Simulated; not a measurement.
# Timings for Si11O23F: r²SCAN and HSE06

The system is a supercell of composition Si11O23F. A run at the HSE06 level (35 atoms, 1×1×1 shifted k mesh) needed 11 s, on one NVIDIA H100 GPU and 4 threads of an AMD EPYC 7R13 (Zen 3).

Cell: 35 atoms, edges of 9.902, 9.902 and 5.443 Å, angles of 90°, 90° and 120°, 13.20 Å³ per atom. Single points with forces, populations and analysis of states, computed with an electronic-structure code. Settings: a 1×1×1 shifted k mesh; spin-polarised; symmetry off; total moment held.

| Method | Basis | Gap (eV) | Largest force (eV/Å) | Net moment (μB) | Wall time | Hardware |
| --- | --- | --- | --- | --- | --- | --- |
| r²SCAN | PAW, 500 eV | 1.18 | 1.004 | 1.00 | 35 s | 4 threads, AMD EPYC 7R13 (Zen 3) |
| HSE06 | PAW, 420 eV | 2.50 | 1.592 | 1.00 | 11 s | 1 × NVIDIA H100 + 4 threads, AMD EPYC 7R13 (Zen 3) |

No ratio is drawn from the two times, since the runs differ in hardware and settings. The forces show that the atoms are well away from equilibrium.

The HSE06 run was launched with `dft run in.yaml --threads 4 --pin off --max-ram 38950MiB --runs-dir r --events-out ev --progress --plain --backend cuda --devices 0, --max-vram 37GiB`.

Times are wall-clock times, each measured once on a shared host, where other jobs can slow it. Other jobs may have used the GPU too. The program was a development build of December 2026, and later builds may differ in speed. With spin, its times can include a search for a lower state. Gaps lie between the cell's highest filled and lowest empty level on the k mesh. The 1×1×1 mesh is coarse, and a denser one would cost more. The results hold for the settings shown, and need not be converged.
